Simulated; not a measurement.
Timings for C3H6FNO: PBE, CCSD(T) and more

C3H6FNO (SMILES CC(N)(F)C=O) has 12 atoms, and is taken here as neutral and with spin multiplicity 1. A run at the CCSD(T)/def2-TZVPP level (270 basis functions) finished in 5.6 min, on 4 threads of an Arm Neoverse V2. Every run below took under ten minutes.

Neighbour distances include: C–F 1.39 Å, C–O 1.19 Å, C–N 1.41 Å, C–C 1.51 to 1.53 Å. Single points, computed with an electronic-structure code. Each one ran with 4 threads of an Arm Neoverse V2.

Method     Basis                       Energy (hartree)  Correlation energy (hartree)  HOMO–LUMO gap (eV)  Dipole (D)  Wall time  Notes
PBE-D4     def2-TZVPP (270 functions)  −347.50137        –                             3.83                3.25        2.6 s      also forces
r²SCAN-D4  def2-TZVPP (270 functions)  −347.70981        –                             4.38                3.37        5.5 s      also forces
PBE0-D4    def2-TZVPP (270 functions)  −347.51292        –                             6.64                –           3.2 s
ωB97M-V    def2-TZVPP (270 functions)  −347.76803        –                             11.34               3.41        12 s       also forces
ωB97X-V    def2-TZVPP (270 functions)  −347.77868        –                             11.52               –           8.0 s
B2PLYP     def2-TZVPP (270 functions)  −347.63613        –                             –                   –           7.0 s      6 frozen orbitals
MP2        def2-QZVPP (522 functions)  −347.27692        −1.27578                      –                   –           33 s       6 frozen orbitals
CCSD(T)    def2-TZVPP (270 functions)  −347.24818        −1.26261                      –                   –           5.6 min    6 frozen orbitals

With matching settings and hardware, r²SCAN-D4/def2-TZVPP took about 2.1 times as long as PBE-D4/def2-TZVPP, and ωB97M-V/def2-TZVPP about 4.6 times. No ratio to PBE-D4/def2-TZVPP is drawn for the other higher levels, since the runs differ in settings.

The CCSD(T)/def2-TZVPP run was launched with:
    dft run in.yaml --threads 4 --pin off --events-out ev --progress --plain --max-ram 10444MiB

Each time is the wall time of a single run on a shared host, where other jobs can slow it. The program was a development build of December 2026, and later builds may differ in speed. Unless noted, its times include a search for a lower state from other starts. Results belong to these settings; their convergence is not shown here.
